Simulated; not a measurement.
# C4H11GaO at 11 levels of theory: results, times and hardware

C4H11GaO (SMILES CC(C)(C)[O][GaH2]) has 17 atoms, and is taken here as neutral and with spin multiplicity 1. A run at the CCSD(T)/def2-SVP level (157 basis functions) took 45 s, on 4 threads of an Arm Neoverse V2. Every run below took under a minute.

Neighbour distances include: Ga–O 1.78 Å, C–O 1.42 Å, C–C 1.52 Å, Ga–H 1.56 Å. Single points, run with an electronic-structure code. Hardware for each run: 4 threads of an Arm Neoverse V2.

| Method | Basis | Energy (hartree) | Correlation energy (hartree) | HOMO–LUMO gap (eV) | Dipole (D) | Wall time | Notes |
| --- | --- | --- | --- | --- | --- | --- | --- |
| LDA | def2-TZVPP (357 functions) | −2154.14937 | – | 4.30 | – | 2.4 s |  |
| BLYP-D4 | def2-TZVPP (357 functions) | −2159.21627 | – | 4.38 | – | 4.3 s |  |
| B97M-V | def2-TZVPP (357 functions) | −2158.85254 | – | 4.88 | – | 20 s |  |
| r²SCAN-D4 | def2-TZVPP (357 functions) | −2159.08851 | – | 4.96 | 1.06 | 10 s | also forces |
| HSE06-D4 | def2-TZVPP (357 functions) | −2158.69443 | – | 5.83 | – | 8.0 s |  |
| PBE0-D4 | def2-TZVPP (357 functions) | −2158.70976 | – | 6.60 | – | 7.5 s |  |
| r²SCANh-D4 | def2-TZVPP (357 functions) | −2159.06778 | – | 5.76 | – | 12 s |  |
| PBE-QIDH | def2-TZVPP (357 functions) | −2158.33493 | – | – | – | 15 s | 14 frozen orbitals |
| MP2 | def2-TZVPP (357 functions) | −2157.27317 | −1.17996 | – | – | 10 s | 14 frozen orbitals |
| RPA@PBE | def2-TZVPP (357 functions) | −2157.93894 | −1.93181 | – | – | 14 s | 14 frozen orbitals |
| CCSD(T) | def2-SVP (157 functions) | −2156.65570 | −1.07357 | – | – | 45 s | 14 frozen orbitals |

On like hardware and at like settings, PBE-QIDH/def2-TZVPP took about 6.0 times as long as LDA/def2-TZVPP, MP2/def2-TZVPP about 4.2 times and RPA@PBE/def2-TZVPP about 5.6 times. No ratio to LDA/def2-TZVPP is drawn for r²SCAN-D4/def2-TZVPP or CCSD(T)/def2-SVP, since the runs differ in settings.

The CCSD(T)/def2-SVP run was launched with `dft run in.yaml --threads 4 --pin off --events-out ev --progress --plain --max-ram 11315MiB`.

Each time is the wall time of a single run on a shared host, where other jobs can slow it. The program was a development build of December 2026, and later builds may differ in speed. Unless noted, its times include a search for a lower state from other starts. The results hold for the settings shown, and need not be converged.
